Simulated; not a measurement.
# How long does PBE0 take for Zn8H22O8?

Zn8H22O8 has 38 atoms, and is taken here with a charge of −1 and with spin multiplicity 2. A run at the PBE0-D4/def2-TZVP level (764 basis functions) needed 21 s, on one NVIDIA H100 GPU and 2 threads of an AMD EPYC 7R13 (Zen 3). Every run below took under a minute.

Neighbour distances: Zn–Zn 2.57 to 2.68 Å, Zn–O 1.95 to 2.22 Å, Zn–H 1.57 to 1.76 Å, O–H 0.98 to 1.05 Å. Single points, run with an electronic-structure code. Settings: def2-TZVP (764 functions); unrestricted; no search from other starts; density fitting. Hardware for each run: one NVIDIA H100 GPU and 2 threads of an AMD EPYC 7R13 (Zen 3).
- PBE-D4 (started from an earlier run): 18 s; energy −14847.96920 hartree
- PBE0-D4: 21 s; energy −14848.11956 hartree

No ratio is drawn from the two times, since the runs differ in settings.

The PBE0-D4 run was launched with `dft run in.yaml --threads 2 --pin off --events-out ev --progress --plain --max-ram 32768MiB --backend cuda --devices 0, --max-vram 18GiB`.

Times are wall-clock times, each measured once on a host shared with other jobs, which makes it rough. Other jobs may have used the GPU too. The times of the program are those of a development build of December 2026. Results belong to these settings; their convergence is not shown here.
